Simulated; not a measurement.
How long does CCSDTQ take for SiAsH2?

SiAsH2 has 4 atoms, and is taken here as neutral and with spin multiplicity 4, which need not be its ground state. A run at the CCSDTQ/cc-pVDZ level (55 basis functions) finished in 44 s, on one NVIDIA H100 GPU and 2 threads of an AMD EPYC 7R13 (Zen 3). Every run below took under a minute.

Neighbour distances: Si–As 2.16 Å, Si–H 1.49 Å. Single points, run with an electronic-structure code.

Method    Basis                    Energy (hartree)  Correlation energy (hartree)  Wall time  Hardware                                            Notes
PBE       cc-pVTZ (105 functions)  −2526.01116       –                             6.0 s      1 × NVIDIA H100 + 2 threads, AMD EPYC 7R13 (Zen 3)  unrestricted
B97M-V    cc-pVTZ (105 functions)  −2526.01161       –                             3.2 s      1 × NVIDIA H100 + 2 threads, AMD EPYC 7R13 (Zen 3)  unrestricted
r²SCAN    cc-pVTZ (105 functions)  −2526.46827       –                             7.0 s      1 × NVIDIA H100 + 2 threads, AMD EPYC 7R13 (Zen 3)  unrestricted
HF        cc-pVTZ (105 functions)  −2524.27387       –                             1.8 s      1 thread, AMD EPYC 7R13 (Zen 3)                     unrestricted
B3LYP     cc-pVTZ (105 functions)  −2526.56229       –                             4.2 s      1 × NVIDIA H100 + 2 threads, AMD EPYC 7R13 (Zen 3)  unrestricted
PBE0      cc-pVTZ (105 functions)  −2526.10876       –                             5.0 s      1 × NVIDIA H100 + 2 threads, AMD EPYC 7R13 (Zen 3)  unrestricted
ωB97M-V   cc-pVTZ (105 functions)  −2526.34696       –                             6.5 s      1 × NVIDIA H100 + 2 threads, AMD EPYC 7R13 (Zen 3)  unrestricted
B2PLYP    cc-pVTZ (105 functions)  −2525.96245       –                             3.9 s      1 × NVIDIA H100 + 2 threads, AMD EPYC 7R13 (Zen 3)  19 frozen orbitals; unrestricted
RPA@PBE   cc-pVTZ (105 functions)  −2524.64657       −0.40416                      3.5 s      1 × NVIDIA H100 + 2 threads, AMD EPYC 7R13 (Zen 3)  19 frozen orbitals; unrestricted
CCSD(T)   cc-pVTZ (105 functions)  −2524.51314       −0.23924                      11 s       1 × NVIDIA H100 + 2 threads, AMD EPYC 7R13 (Zen 3)  19 frozen orbitals; unrestricted
CCSDT(Q)  cc-pVTZ (105 functions)  −2524.51504       −0.24114                      39 s       1 × NVIDIA H100 + 2 threads, AMD EPYC 7R13 (Zen 3)  19 frozen orbitals; unrestricted
CCSDTQ    cc-pVDZ (55 functions)   −2524.38034       −0.20119                      44 s       1 × NVIDIA H100 + 2 threads, AMD EPYC 7R13 (Zen 3)  19 frozen orbitals; restricted open-shell

No ratio to PBE/cc-pVTZ is drawn for the higher levels, because of different settings or searches for a lower state. CCSDT(Q)/cc-pVTZ lies 1.90 millihartree below CCSD(T)/cc-pVTZ.

The CCSDTQ/cc-pVDZ run was launched with:
    dft run in.yaml --threads 2 --pin off --events-out ev --progress --plain --max-ram 16896MiB --backend cuda --devices 0, --max-vram 18GiB

Times are wall-clock times, each measured once on a host shared with other jobs, which makes it rough. Other jobs may have used the GPU too. The program was a development build of December 2026, and later builds may differ in speed. Unless noted, its times include a search for a lower state from other starts. The results hold for the settings shown, and need not be converged.
